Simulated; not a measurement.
Timings for SiNH4Se: PBE, CCSD(T) and more

SiNH4Se has 7 atoms, and is taken here with a charge of +1 and with spin multiplicity 1. A run at the CCSD(T)/def2-TZVPP level (177 basis functions) took 31 s, on 2 threads of an Intel Xeon Platinum 8488C (Sapphire Rapids). Every run below took under a minute.

Neighbour distances include: N–Se 1.87 Å, Si–N 1.64 Å, Se–H 1.47 Å, Si–H 1.47 Å. Single points, run with an electronic-structure code. Settings: def2-TZVPP (177 functions). Each one ran with 2 threads of an Intel Xeon Platinum 8488C (Sapphire Rapids).

Method     Energy (hartree)  Correlation energy (hartree)  HOMO–LUMO gap (eV)  Wall time  Notes
PBE-D4     −2747.36389       –                             –                   2.2 s
r²SCAN-D4  −2747.86491       –                             –                   3.0 s
B3LYP-D4   −2748.00468       –                             –                   2.2 s
PBE0-D4    −2747.46558       –                             3.87                2.2 s
ωB97M-V    −2747.75295       –                             –                   6.0 s
CCSD(T)    −2745.94793       −0.63683                      –                   31 s       15 frozen orbitals

At the same numerical settings on the same kind of machine, r²SCAN-D4 took about 1.4 times as long as PBE-D4, ωB97M-V about 2.8 times and CCSD(T) about 14 times.

The CCSD(T) run was launched with:
    dft run in.yaml --threads 2 --pin off --events-out ev --progress --plain --max-ram 4352MiB

Each time is the wall time of a single run on a host shared with other jobs, which makes it rough. The program was a development build of December 2026, and later builds may differ in speed. Unless noted, its times include a search for a lower state from other starts. Results belong to these settings; their convergence is not shown here.
